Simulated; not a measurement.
# Timings for Si2PH2: HF and r²SCAN

Si2PH2 (SMILES [Si]#P=[SiH2]) has 5 atoms, and is taken here as neutral and with spin multiplicity 2. A run at the r²SCAN-D4/def2-SVP level (64 basis functions) finished in 4.5 s, on 1 thread of an Arm Neoverse V1.

Neighbour distances: Si–P 2.14 Å, Si–H 1.46 to 1.47 Å. Single points, run with an electronic-structure code. Settings: unrestricted. Each run used 1 thread of an Arm Neoverse V1.

| Method | Basis | Energy (hartree) | Wall time | Notes |
| --- | --- | --- | --- | --- |
| r²SCAN-D4 | def2-SVP (64 functions) | −921.08785 | 4.5 s | no search from other starts |
| HF | STO-3G (29 functions) | −909.16203 | 0.68 s |  |

No ratio is drawn from the two times, since the runs differ in settings. ⟨S²⟩ of the unrestricted determinant reaches 1.36, against 0.75 for a pure spin state.

The r²SCAN-D4/def2-SVP run was launched with `dft run input.yaml --threads 1 --pin off --max-ram 2610MiB --events-out events.jsonl --progress --plain --runs-dir runs`.

Each time is the wall time of a single run on a host shared with other jobs, which makes it rough. The times of the program are those of a development build of December 2026. Unless noted, its times include a search for a lower state from other starts. The results hold for the settings shown, and need not be converged.
